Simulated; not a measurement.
# What r²SCAN and CCSD(T) cost for C4H8Cl

C4H8Cl (SMILES C[CH]C(C)Cl) has 13 atoms, and is taken here as neutral and with spin multiplicity 2. A run at the CCSD(T)/def2-SVP level (114 basis functions) needed 88 s, on 2 threads of an Intel Xeon at 2.5 GHz (Skylake/Cascade Lake). Every run below took under five minutes.

Neighbour distances: C–Cl 1.90 Å, C–C 1.47 to 1.51 Å, C–H 1.10 to 1.11 Å. Single points, computed with an electronic-structure code. Settings: unrestricted. Each one ran with 2 threads of an Intel Xeon at 2.5 GHz (Skylake/Cascade Lake).

| Method | Basis | Energy (hartree) | Correlation energy (hartree) | Wall time | Notes |
| --- | --- | --- | --- | --- | --- |
| MP2 | def2-TZVPP (278 functions) | −616.52245 | −0.85833 | 27 s | 9 frozen orbitals |
| CCSD(T) | def2-SVP (114 functions) | −616.10518 | −0.76935 | 88 s | 9 frozen orbitals |

No ratio is drawn from the two times, since the runs differ in settings.

Another geometry was used too. Neighbour distances: C–Cl 1.95 Å, C–C 1.43 to 1.51 Å, C–H 1.08 to 1.09 Å. Single point, run with an electronic-structure code. Settings: def2-SVP (114 functions); unrestricted; no search from other starts. r²SCAN-D4 took 6.0 s on 2 threads of an Intel Xeon at 2.5 GHz (Skylake/Cascade Lake). Result: energy −617.00676 hartree.

The CCSD(T)/def2-SVP run was launched with `dft run input.yaml --threads 2 --pin off --max-ram 4350MiB --events-out events.jsonl --progress --plain --runs-dir runs`.

Each time is the wall time of a single run on a shared host, where other jobs can slow it. The program was a development build of December 2026, and later builds may differ in speed. Unless noted, its times include a search for a lower state from other starts. The results hold for the settings shown, and need not be converged.
